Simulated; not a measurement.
# LiTiO2 at 2 levels of theory: results, times and hardware

The system is a crystal of composition LiTiO2. A run at the r²SCAN level (8 atoms, 9×9×3 k mesh) took 3.1 min, on 1 thread of an AMD EPYC 9R14 (Zen 4), building on an earlier run. Every run below took under five minutes.

Starting cell: 8 atoms, space group P6_3/mmc, edges of 2.877, 2.877 and 10.229 Å, angles of 90°, 90° and 120°, 9.16 Å³ per atom. Relaxation of cell and atoms, computed with an electronic-structure code. Further output: populations. Settings: plane waves to 420 eV with PAW; an 18×18×4 k mesh; spin-polarised. PBE took 4.1 min on 1 thread of an Intel Xeon Platinum 8259CL (Cascade Lake). Result: relaxed volume 9.11 Å³/atom, no gap, net moment 1.77 μB.

Another cell: 8 atoms, space group P6_3/mmc, edges of 2.846, 2.846 and 10.192 Å, angles of 90°, 90° and 60°, 8.94 Å³ per atom. Single point with forces, stress, bands on a path, DOS, Bader charges, populations and fields on a grid, computed with an electronic-structure code. Settings: plane waves to 500 eV with PAW; a 9×9×3 k mesh; spin-polarised; started from an earlier run. r²SCAN took 3.1 min on 1 thread of an AMD EPYC 9R14 (Zen 4). Result: gap 0.24 eV, pressure −1.4 GPa, largest force 0.218 eV/Å.

The r²SCAN run was launched with `dft run input.yaml --threads 1 --pin off --max-ram 2560MiB --backend cpu --events-out ev --progress --plain --runs-dir out`.

Times are wall-clock times, each measured once on a shared host, where other jobs can slow it. The times of the program are those of a development build of December 2026. With spin, its times can include a search for a lower state. Gaps are read on the k mesh, which can miss the band edges. Results belong to these settings; their convergence is not shown here.
